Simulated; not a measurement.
C3HSe at 6 levels of theory: results, times and hardware

C3HSe has 5 atoms, and is taken here with a charge of −1 and with spin multiplicity 1. A run at the CCSD(T)/def2-TZVPPD level (185 basis functions) finished in 1.9 min, on 2 threads of an Intel Xeon Platinum 8259CL (Cascade Lake). Every run below took under five minutes.

Neighbour distances: C–Se 1.81 Å, C–C 1.26 to 1.37 Å, C–H 1.09 Å. Single points, run with an electronic-structure code. Settings: def2-TZVPPD (185 functions). Each one ran with 2 threads of an Intel Xeon Platinum 8259CL (Cascade Lake).

Method     Energy (hartree)  Correlation energy (hartree)  HOMO–LUMO gap (eV)  Wall time  Notes
PBE-D4     −2515.94546       –                             –                   4.5 s
r²SCAN-D4  −2516.36500       –                             –                   8.0 s
B3LYP-D4   −2516.49333       –                             –                   7.0 s
PBE0-D4    −2516.01668       –                             3.60                6.5 s
ωB97M-V    −2516.26671       –                             –                   20 s
CCSD(T)    −2514.75359       −0.77484                      –                   1.9 min    12 frozen orbitals

With matching settings and hardware, r²SCAN-D4 took about 1.8 times as long as PBE-D4, ωB97M-V about 4.4 times and CCSD(T) about 25 times.

The CCSD(T) run was launched with:
    dft run in.yaml --threads 2 --pin off --events-out ev --progress --plain --max-ram 4352MiB

Times are wall-clock times, each measured once on a shared host, where other jobs can slow it. The program was a development build of December 2026, and later builds may differ in speed. Unless noted, its times include a search for a lower state from other starts. The results hold for the settings shown, and need not be converged.
